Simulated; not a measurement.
How long does CCSD(T) take for SBr?

SBr has 2 atoms, and is taken here as neutral and with spin multiplicity 4, which need not be its ground state. A run at the CCSD(T)/def2-QZVPP level (159 basis functions) took 75 s, on 1 thread of an Arm Neoverse V1. Every run below took under five minutes.

Neighbour distances: S–Br 2.12 Å. Single points, run with an electronic-structure code. Settings: def2-QZVPP (159 functions). Hardware for each run: 1 thread of an Arm Neoverse V1.

Method   Energy (hartree)  Correlation energy (hartree)  Wall time  Notes
BLYP     −2972.34093       –                             4.2 s      unrestricted
PBE      −2971.75489       –                             4.1 s      unrestricted
B97M-V   −2971.72521       –                             16 s       unrestricted
r²SCAN   −2972.26212       –                             13 s       unrestricted
HF       −2969.90958       –                             6.0 s      unrestricted
B3LYP    −2972.34741       –                             8.0 s      unrestricted
PBE0     −2971.86367       –                             7.5 s      unrestricted
ωB97M-V  −2972.12151       –                             23 s       unrestricted
B2PLYP   −2971.76039       –                             13 s       19 frozen orbitals; unrestricted
CCSD(T)  −2970.28976       −0.38819                      75 s       19 frozen orbitals; restricted open-shell

No ratio to PBE is drawn for the higher levels, because of different settings or searches for a lower state.

The CCSD(T) run was launched with:
    dft run in.yaml --threads 1 --pin off --events-out ev --progress --plain --max-ram 2393MiB

Each time is the wall time of a single run on a host shared with other jobs, which makes it rough. The times of the program are those of a development build of December 2026. Unless noted, its times include a search for a lower state from other starts. The results hold for the settings shown, and need not be converged.
